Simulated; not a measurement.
# Ti8AlN6: results and run times by method

The system is a supercell of composition Ti8AlN6. A run at the r²SCAN level (15 atoms, 4×4×4 k mesh) needed 32 s, on 4 threads of an Arm Neoverse N1.

Cell: 15 atoms, edges of 6.006 Å, angles of 60°, 10.21 Å³ per atom. Single points with forces, run with an electronic-structure code. Settings: a 4×4×4 k mesh; no spin polarisation. Hardware for each run: 4 threads of an Arm Neoverse N1.

| Method | Basis | Gap (eV) | Largest force (eV/Å) | Wall time |
| --- | --- | --- | --- | --- |
| LDA | PAW (an earlier set), 420 eV | none | 0.388 | 15 s |
| PBEsol | PAW (an earlier set), 420 eV | none | 0.233 | 16 s |
| r²SCAN | PAW (an earlier set), 500 eV | none | 0.230 | 32 s |

No ratio to LDA is drawn for r²SCAN, since the runs differ in settings.

The r²SCAN run was launched with `dft run input.yaml --threads 4 --pin off --max-ram 9420MiB --backend cpu --events-out ev --progress --plain --runs-dir out`.

Times are wall-clock times, each measured once on a host shared with other jobs, which makes it rough. The program was a development build of December 2026, and later builds may differ in speed. Results belong to these settings; their convergence is not shown here.
